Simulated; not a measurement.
# How long does r²SCAN take for C2H9BrSi2?

C2H9BrSi2 (SMILES CC[SiH2][SiH2]Br) has 14 atoms, and is taken here as neutral and with spin multiplicity 1. A run at the r²SCAN-D4/def2-SVP level (141 basis functions) needed 8.7 s, on 2 threads of an Intel Xeon at 2.5 GHz (Skylake/Cascade Lake).

Neighbour distances include: Si–Br 2.23 Å, Si–Si 2.31 Å, Si–C 1.90 Å, C–C 1.52 Å. Single points, computed with an electronic-structure code. Hardware for each run: 2 threads of an Intel Xeon at 2.5 GHz (Skylake/Cascade Lake).
- r²SCAN-D4 (def2-SVP, 141 functions; no search from other starts): 8.7 s; energy −3234.14555 hartree
- HF (STO-3G, 55 functions): 2.0 s; energy −3196.01058 hartree

No ratio is drawn from the two times, since the runs differ in settings.

The r²SCAN-D4/def2-SVP run was launched with `dft run input.yaml --threads 2 --pin off --max-ram 4350MiB --events-out events.jsonl --progress --plain --runs-dir runs`.

Each time is the wall time of a single run on a host shared with other jobs, which makes it rough. The times of the program are those of a development build of December 2026. Unless noted, its times include a search for a lower state from other starts. The results hold for the settings shown, and need not be converged.
